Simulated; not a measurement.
# Timings for C5H4ClNO: HF and r²SCAN

C5H4ClNO (SMILES C=Nc1cocc1Cl) has 12 atoms, and is taken here as neutral and with spin multiplicity 1. A run at the r²SCAN-D4/def2-SVP level (136 basis functions) finished in 2.0 s, on 4 threads of an Arm Neoverse V1. Every run below took under ten seconds.

Neighbour distances include: C–Cl 1.71 Å, C–O 1.34 Å, C–N 1.26 to 1.37 Å, C–C 1.36 to 1.44 Å. Single points, computed with an electronic-structure code. Each run used 4 threads of an Arm Neoverse V1.

| Method | Basis | Energy (hartree) | Wall time | Notes |
| --- | --- | --- | --- | --- |
| r²SCAN-D4 | def2-SVP (136 functions) | −782.46073 | 2.0 s | no search from other starts |
| HF | STO-3G (48 functions) | −771.42829 | 0.18 s |  |

No cost ratio is given, since the runs differ in settings.

The r²SCAN-D4/def2-SVP run was launched with `dft run input.yaml --threads 4 --pin off --max-ram 7830MiB --events-out events.jsonl --progress --plain --runs-dir runs`.

Times are wall-clock times, each measured once on a host shared with other jobs, which makes it rough. The program was a development build of December 2026, and later builds may differ in speed. Unless noted, its times include a search for a lower state from other starts. The results hold for the settings shown, and need not be converged.
